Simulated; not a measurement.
How long does PBE0 take for Si2SbF?

Si2SbF (SMILES F[Si]1=[Si]=[Sb]1) has 4 atoms, and is taken here as neutral and with spin multiplicity 3, which need not be its ground state. A run at the PBE0/def2-TZVPD level (182 basis functions) took 17 s, on 2 threads of an Intel Xeon at 2.7 GHz.

Neighbour distances: Si–Sb 2.38 to 2.67 Å, Si–Si 2.24 Å, Si–F 1.62 Å. Single point, run with an electronic-structure code. Settings: def2-TZVPD (182 functions); unrestricted; core potential. PBE0 took 17 s on 2 threads of an Intel Xeon at 2.7 GHz. Result: energy −918.79090 hartree.

Another geometry was used too. Neighbour distances: Si–Sb 2.45 to 2.66 Å, Si–Si 2.26 Å, Si–F 1.66 Å. Single point, computed with an electronic-structure code. Settings: def2-SVP (76 functions); unrestricted; no search from other starts; core potential. r²SCAN-D4 took 2.9 s on 2 threads of an Intel Xeon at 2.7 GHz. Result: energy −918.78451 hartree.

The PBE0/def2-TZVPD run was launched with:
    dft run input.yaml --threads 2 --pin off --max-ram 4350MiB --events-out events.jsonl --progress --plain --runs-dir runs

Each time is the wall time of a single run on a shared host, where other jobs can slow it. The program was a development build of December 2026, and later builds may differ in speed. Unless noted, its times include a search for a lower state from other starts. Results belong to these settings; their convergence is not shown here.
